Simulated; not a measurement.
What PBE and HSE06 cost for CdAl15N15

The system is a supercell of composition CdAl15N15 with a charge of +1 per cell. A run at the HSE06 level (31 atoms, 1×1×1 shifted k mesh) took 49 s, on one NVIDIA H100 GPU and 2 threads of an AMD EPYC 7R13 (Zen 3), building on an earlier run. Every run below took under a minute.

Cell: 31 atoms, edges of 6.260, 6.260 and 10.036 Å, angles of 90°, 90° and 120°, 10.99 Å³ per atom. Single points with forces, run with an electronic-structure code. Settings: a 1×1×1 shifted k mesh; spin-polarised; total moment held. Each one ran with one NVIDIA H100 GPU and 2 threads of an AMD EPYC 7R13 (Zen 3).

Method  Basis        Gap (eV)  Largest force (eV/Å)  Net moment (μB)  Wall time  Notes
LDA     PAW, 420 eV  0.44      0.332                 1.00             11 s
PBE     PAW, 550 eV  0.73      0.012                 1.00             21 s
r²SCAN  PAW, 500 eV  1.17      0.226                 1.00             22 s
HSE06   PAW, 420 eV  1.70      0.406                 1.00             49 s       started from an earlier run; also populations, field gradients and analysis of states

No ratio to PBE is drawn for r²SCAN or HSE06, since the runs differ in settings. The gap is 1.26 eV wider with HSE06 than with LDA. At one k point in this cell, the results of HSE06 may be off.

Times are wall-clock times, each measured once on a host shared with other jobs, which makes it rough. Other jobs may have used the GPU too. The program was a development build of December 2026, and later builds may differ in speed. With spin, its times can include a search for a lower state. Gaps lie between the cell's highest filled and lowest empty level on the k mesh. The 1×1×1 mesh is coarse, and a denser one would cost more. Results belong to these settings; their convergence is not shown here.
